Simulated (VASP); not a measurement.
# Zn4Ga4N4O4 at 2 levels of theory: results, times and hardware

The system is an interface cell of composition Zn4Ga4N4O4. A run at the HSE06 level (16 atoms, 3×4×1 k mesh) needed 27 min in VASP, on one NVIDIA H100 GPU and 4 MPI ranks on an AMD EPYC 7R13 (Zen 3).

Cell: 16 atoms, edges of 5.262, 3.230 and 11.034 Å, angles of 90°. Single points with forces and stress, computed with VASP 6.6.1. Settings: plane waves to 520 eV with PAW (Ga_d, N, O, Zn); no spin polarisation.

| Method | k mesh | Gap (eV) | Largest force (eV/Å) | Wall time | Hardware | Notes |
| --- | --- | --- | --- | --- | --- | --- |
| PBEsol | 4×6×2 | 1.06 | 0.051 | 6.6 min | 1 MPI rank, AMD EPYC (Zen 5) | also fields on a grid |
| HSE06 | 3×4×1 | 2.42 | 0.209 | 27 min | 1 × NVIDIA H100 + 4 MPI ranks, AMD EPYC 7R13 (Zen 3) | PRECFOCK = Fast |

No ratio is drawn from the two times, since the runs differ in hardware and settings. The time of HSE06 includes a first step with PBE, which took 70 s. A busy host probably lengthened the run of HSE06.

Each step of the HSE06 run was launched with `mpirun -np 4 vasp_std > vasp.out`.

Times are wall-clock times, each measured once on a shared host, where other jobs can slow it. Other jobs may have used the GPU too. Gaps lie between the cell's highest filled and lowest empty level on the k mesh. The results hold for the settings shown, and need not be converged.
